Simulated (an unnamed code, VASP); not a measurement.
# How long does HSE06 take for Mg14InO16?

The system is a supercell of composition Mg14InO16 with a charge of −1 per cell. A run at the HSE06 level (31 atoms, 1×1×1 shifted k mesh) needed 20 s in the unnamed code, on 8 threads of an Arm Neoverse V1.

Cell: 31 atoms, edges of 7.369 Å, angles of 109.5°, 9.94 Å³ per atom. Single points with forces, computed with the unnamed code. Settings: a 1×1×1 shifted k mesh; no spin polarisation. Each run used 8 threads of an Arm Neoverse V1.

| Method | Basis | Gap (eV) | Largest force (eV/Å) | Wall time |
| --- | --- | --- | --- | --- |
| LDA | PAW (an earlier set), 420 eV | 4.92 | 0.251 | 2.1 s |
| PBEsol | PAW (an earlier set), 420 eV | 4.99 | 0.129 | 2.0 s |
| r²SCAN | PAW (an earlier set), 500 eV | 5.77 | 0.178 | 3.5 s |
| HSE06 | PAW (an earlier set), 420 eV | 6.89 | 0.272 | 20 s |

At the same numerical settings on the same kind of machine, HSE06 took about 9.7 times as long as LDA. No ratio to LDA is drawn for r²SCAN, since the runs differ in settings. The gap is 1.97 eV wider with HSE06 than with LDA.

Cell: 31 atoms, edges of 7.369 Å, angles of 109.5°, 9.94 Å³ per atom. Its atoms' positions may differ from those above. Single points with forces and stress, run with VASP 6.6.1. Settings: plane waves to 520 eV with PAW (In_d, Mg, O); a 1×1×1 k mesh; no spin polarisation. Hardware for each run: one NVIDIA H100 GPU and 1 MPI rank on an AMD EPYC 7R13 (Zen 3).

| Method | Largest force (eV/Å) | Notes |
| --- | --- | --- |
| PBE | 0.053 |  |
| PBE0 | 0.216 | PRECFOCK = Fast |

The HSE06 run was launched with `dft run input.yaml --threads 8 --pin off --max-ram 19783MiB --backend cpu --events-out ev --progress --plain --runs-dir out`.

Each time is the wall time of a single run on a shared host, where other jobs can slow it. The unnamed code was a development build of December 2026, and later builds may differ in speed. Gaps lie between the cell's highest filled and lowest empty level on the k mesh. The 1×1×1 mesh is coarse, and a denser one would cost more. The results hold for the settings shown, and need not be converged.
